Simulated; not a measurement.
The cost of calculations on CH2NaPSn

CH2NaPSn (SMILES [CH2][P]1[Na][Sn]1) has 6 atoms, and is taken here as neutral and with spin multiplicity 3, which need not be its ground state. A run at the CCSD(T)/def2-TZVP level (162 basis functions) took 4.9 min, on 2 threads of an Arm Neoverse V2. Every run below took under ten minutes.

Neighbour distances include: Sn–P 2.56 Å, Na–Sn 3.18 Å, Na–P 2.69 Å, C–P 1.69 Å. Single point, run with an electronic-structure code. Settings: def2-TZVP (162 functions); unrestricted; core potential. CCSD(T) (11 frozen orbitals) took 4.9 min on 2 threads of an Arm Neoverse V2. Result: energy −755.80909 hartree, correlation energy −0.80836 hartree.

⟨S²⟩ of the unrestricted determinant reaches 2.38, against 2.00 for a pure spin state.

Another geometry was used too. Neighbour distances include: Sn–P 2.44 Å, Na–Sn 2.99 Å, Na–P 2.87 Å, C–P 1.68 Å. Single point, computed with an electronic-structure code. Settings: def2-SVP (83 functions); unrestricted; no search from other starts; core potential. r²SCAN-D4 took 3.6 s on 2 threads of an Arm Neoverse V2. Result: energy −757.03422 hartree.

The CCSD(T)/def2-TZVP run was launched with:
    dft run input.yaml --threads 2 --pin off --max-ram 4350MiB --events-out events.jsonl --progress --plain --runs-dir runs

Each time is the wall time of a single run on a shared host, where other jobs can slow it. The times of the program are those of a development build of December 2026. Unless noted, its times include a search for a lower state from other starts. Results belong to these settings; their convergence is not shown here.
